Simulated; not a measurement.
# C3H10OTi at 2 levels of theory: results, times and hardware

C3H10OTi has 15 atoms, and is taken here as neutral and with spin multiplicity 1. A run at the CCSD(T)/def2-SVP level (137 basis functions) took 41 s, on 2 threads of an Arm Neoverse V2. Every run below took under a minute.

Neighbour distances include: Ti–O 1.74 Å, Ti–C 2.04 to 2.63 Å, C–C 1.52 Å, Ti–H 1.72 to 2.36 Å. Single points, run with an electronic-structure code. Each run used 2 threads of an Arm Neoverse V2.
- MP2 (def2-TZVPP, 328 functions; 9 frozen orbitals): 13 s; energy −1043.99485 hartree, correlation energy −1.23085 hartree
- CCSD(T) (def2-SVP, 137 functions; 9 frozen orbitals): 41 s; energy −1043.46182 hartree, correlation energy −1.04634 hartree

No ratio is drawn from the two times, since the runs differ in settings.

The CCSD(T)/def2-SVP run was launched with `dft run input.yaml --threads 2 --pin off --max-ram 6090MiB --events-out events.jsonl --progress --plain --runs-dir runs`.

Each time is the wall time of a single run on a host shared with other jobs, which makes it rough. The program was a development build of December 2026, and later builds may differ in speed. Unless noted, its times include a search for a lower state from other starts. Results belong to these settings; their convergence is not shown here.
